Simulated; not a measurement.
# C3H2Cl2O2: results and run times by method

C3H2Cl2O2 (SMILES O=C(Cl)CC(=O)Cl) has 9 atoms, and is taken here as neutral and with spin multiplicity 1. A run at the CCSD(T)/def2-SVP level (116 basis functions) finished in 17 s, on 2 threads of an Intel Xeon at 2.7 GHz. Every run below took under a minute.

Neighbour distances: C–Cl 1.77 to 1.78 Å, C–O 1.18 Å, C–C 1.51 Å, C–H 1.10 Å. Single points, computed with an electronic-structure code. Each one ran with 2 threads of an Intel Xeon at 2.7 GHz.
- MP2 (def2-TZVPP, 267 functions; 15 frozen orbitals): 11 s; energy −1184.93298 hartree, correlation energy −1.30842 hartree
- CCSD(T) (def2-SVP, 116 functions; 15 frozen orbitals): 17 s; energy −1184.08861 hartree, correlation energy −1.09629 hartree

No ratio is drawn from the two times, since the runs differ in settings.

Another geometry was used too. Neighbour distances: C–Cl 1.75 to 1.77 Å, C–O 1.18 Å, C–C 1.51 Å, C–H 1.09 Å. Single point, computed with an electronic-structure code. Settings: def2-SVP (116 functions); no search from other starts. r²SCAN-D4 took 2.0 s on 2 threads of an Intel Xeon at 2.7 GHz. Result: energy −1185.69680 hartree.

The CCSD(T)/def2-SVP run was launched with `dft run input.yaml --threads 2 --pin off --max-ram 4350MiB --events-out events.jsonl --progress --plain --runs-dir runs`.

Times are wall-clock times, each measured once on a host shared with other jobs, which makes it rough. The times of the program are those of a development build of December 2026. Unless noted, its times include a search for a lower state from other starts. The results hold for the settings shown, and need not be converged.
